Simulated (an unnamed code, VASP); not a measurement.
What r²SCAN cost for LaCO

The system is a crystal of composition LaCO. A relaxation of cell and atoms at the r²SCAN+rVV10 level (6 atoms, 6×6×4 k mesh) finished in 98 min in VASP, with 1 MPI rank on an Intel Xeon.

Starting cell: 6 atoms, space group P4/nmm, edges of 3.879, 3.880 and 6.672 Å, angles of 90°, 16.74 Å³ per atom. Relaxation of cell and atoms, run with VASP 6.6.1. Settings: plane waves to 660 eV with PAW (C, La, O); a 6×6×4 k mesh; no spin polarisation. r²SCAN+rVV10 took 98 min with 1 MPI rank on an Intel Xeon. Result: relaxed volume 17.48 Å³/atom, no gap.

The time of r²SCAN+rVV10 includes a first relaxation with PBE, which took 17 min.

Starting cell: 6 atoms, space group Pmmn, edges of 3.256, 3.947 and 8.118 Å, angles of 90°, 17.39 Å³ per atom. Relaxation of cell and atoms, run with the unnamed code. Settings: plane waves to 420 eV with PAW; a 6×6×4 k mesh; no spin polarisation; PBEsol. Result: relaxed volume 16.74 Å³/atom, no gap.

Each step of the r²SCAN+rVV10 run was launched with:
    mpirun -np 1 vasp_std > vasp.out

Times are wall-clock times, each measured once on a shared host, where other jobs can slow it. The results hold for the settings shown, and need not be converged.
